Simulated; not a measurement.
# SnGeSiH: results and run times by method

SnGeSiH (SMILES [SiH]1=[Ge]=[Sn]1) has 4 atoms, and is taken here as neutral and with spin multiplicity 2. A run at the CCSD(T)/def2-SVP level (81 basis functions) took 36 s, on 1 thread of an Arm Neoverse V2. Every run below took under a minute.

Neighbour distances: Sn–Ge 2.81 Å, Sn–Si 2.62 Å, Ge–Si 2.24 Å, Si–H 1.50 Å. Single points, computed with an electronic-structure code. Settings: unrestricted; core potential. Hardware for each run: 1 thread of an Arm Neoverse V2.
- PBE0 (def2-TZVPD, 162 functions; also forces): 31 s; energy −2581.00704 hartree, dipole 0.69 D
- MP2 (def2-TZVPP, 154 functions; 18 frozen orbitals): 47 s; energy −2578.85087 hartree, correlation energy −0.64576 hartree
- CCSD(T) (def2-SVP, 81 functions; 18 frozen orbitals): 36 s; energy −2578.26614 hartree, correlation energy −0.43110 hartree

No ratio to PBE0/def2-TZVPD is drawn for MP2/def2-TZVPP or CCSD(T)/def2-SVP, since the runs differ in settings.

Another geometry was used too. Neighbour distances: Sn–Ge 2.64 Å, Sn–Si 2.55 Å, Ge–Si 2.25 Å, Si–H 1.47 Å. Single point, run with an electronic-structure code. Settings: def2-SVP (81 functions); unrestricted; no search from other starts; core potential. r²SCAN-D4 took 7.8 s on 1 thread of an Arm Neoverse V2. Result: energy −2581.06681 hartree.

The CCSD(T)/def2-SVP run was launched with `dft run input.yaml --threads 1 --pin off --max-ram 2610MiB --events-out events.jsonl --progress --plain --runs-dir runs`.

Each time is the wall time of a single run on a shared host, where other jobs can slow it. The program was a development build of December 2026, and later builds may differ in speed. Unless noted, its times include a search for a lower state from other starts. The results hold for the settings shown, and need not be converged.
